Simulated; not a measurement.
What PBE and PBE0 cost for Nb2H10O10

Nb2H10O10 has 22 atoms, and is taken here with a charge of +1 and with spin multiplicity 2. A run at the PBE0-D4/def2-SVP level (252 basis functions) took 46 s, on 4 threads of an Arm Neoverse V1.

Neighbour distances: Nb–Nb 3.49 Å, Nb–O 1.89 to 2.29 Å, O–H 0.97 to 1.00 Å. Single points, computed with an electronic-structure code. Settings: def2-SVP (252 functions); unrestricted; no search from other starts; core potential. Each one ran with 4 threads of an Arm Neoverse V1.

Method   Energy (hartree)  Wall time  Notes
PBE-D4   −871.13884        24 s       started from an earlier run
B97M-V   −871.58352        99 s       started from an earlier run
PBE0-D4  −870.97969        46 s

No ratio to PBE-D4 is drawn for B97M-V or PBE0-D4, because of different settings or a start from an earlier run.

The PBE0-D4 run was launched with:
    dft run in.yaml --threads 4 --pin off --events-out ev --progress --plain --max-ram 6963MiB

Each time is the wall time of a single run on a host shared with other jobs, which makes it rough. The program was a development build of December 2026, and later builds may differ in speed. Results belong to these settings; their convergence is not shown here.
